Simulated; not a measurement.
# Si2S: results and run times by method

Si2S has 3 atoms, and is taken here with a charge of +1 and with spin multiplicity 4, which need not be its ground state. A run at the CCSD(T)/def2-TZVPP level (126 basis functions) took 5.0 s, on 4 threads of an Arm Neoverse V2, building on an earlier run. Every run below took under ten seconds.

Neighbour distances: Si–S 2.22 Å, Si–Si 2.21 Å. Single points, computed with an electronic-structure code. Settings: unrestricted; no search from other starts. Each one ran with 4 threads of an Arm Neoverse V2.

| Method | Basis | Energy (hartree) | Correlation energy (hartree) | Wall time | Notes |
| --- | --- | --- | --- | --- | --- |
| BLYP-D4 | def2-TZVP (111 functions) | −976.83867 | – | 1.1 s | started from an earlier run |
| PBE-D4 | def2-TZVP (111 functions) | −976.36677 | – | 1.2 s | started from an earlier run |
| r²SCAN-D4 | def2-TZVP (111 functions) | −976.73757 | – | 3.0 s | started from an earlier run |
| HF | STO-3G (27 functions) | −964.11124 | – | 0.25 s |  |
| BHLYP-D4 | def2-TZVP (111 functions) | −976.81142 | – | 2.8 s | started from an earlier run |
| HSE06-D4 | def2-TZVP (111 functions) | −976.41791 | – | 1.5 s | started from an earlier run |
| r²SCAN0-D4 | def2-TZVP (111 functions) | −976.71909 | – | 6.5 s | started from an earlier run |
| MP2 | def2-TZVP (111 functions) | −975.37236 | −0.30738 | 1.3 s | 15 frozen orbitals; started from an earlier run |
| RPA@PBE | def2-TZVP (111 functions) | −975.60090 | −0.57987 | 1.5 s | 15 frozen orbitals; started from an earlier run |
| CCSD(T) | def2-TZVPP (126 functions) | −975.44015 | −0.37495 | 5.0 s | 15 frozen orbitals; started from an earlier run |

No ratio to PBE-D4/def2-TZVP is drawn for the higher levels, because of different settings or a start from an earlier run. The T1 diagnostic reaches 0.064, so coupled cluster is less dependable here than usual.

The CCSD(T)/def2-TZVPP run was launched with `dft run in.yaml --threads 4 --pin off --events-out ev --progress --plain --max-ram 3916MiB`.

Each time is the wall time of a single run on a shared host, where other jobs can slow it. The times of the program are those of a development build of December 2026. The results hold for the settings shown, and need not be converged.
